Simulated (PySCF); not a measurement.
C2H5AsO: results and run times by method

C2H5AsO (SMILES O=CC[AsH2]) has 9 atoms, and is taken here as neutral and with spin multiplicity 1. An NMR calculation at the PBE0/pcSseg-1 level (117 basis functions) needed 7.0 s in PySCF, on 1 thread of an Arm Neoverse V1. Every run below took under a minute.

Neighbour distances include: C–As 1.99 Å, C–O 1.20 Å, C–C 1.49 Å, As–H 1.49 Å. NMR calculations, run with PySCF 2.14.0 (with in-house routines). Settings: density fitting. Each run used 1 thread of an Arm Neoverse V1.

Method     Basis                     Mean C shielding (ppm)  Mean H shielding (ppm)  HOMO–LUMO gap (eV)  Wall time  Notes
B3LYP      3-21G (59 functions)      103.6                   28.72                   6.38                6.7 s      also field gradients and fields on a grid
BHandHLYP  pcSseg-2 (241 functions)  60.6                    27.42                   8.98                27 s       continuum solvent, chloroform; also field gradients
PBE0       pcSseg-1 (117 functions)  67.0                    27.35                   6.75                7.0 s

No ratio to B3LYP/3-21G is drawn for BHandHLYP/pcSseg-2 or PBE0/pcSseg-1, since the runs differ in settings.

Times are wall-clock times, each measured once on a shared host, where other jobs can slow it. Results belong to these settings; their convergence is not shown here.
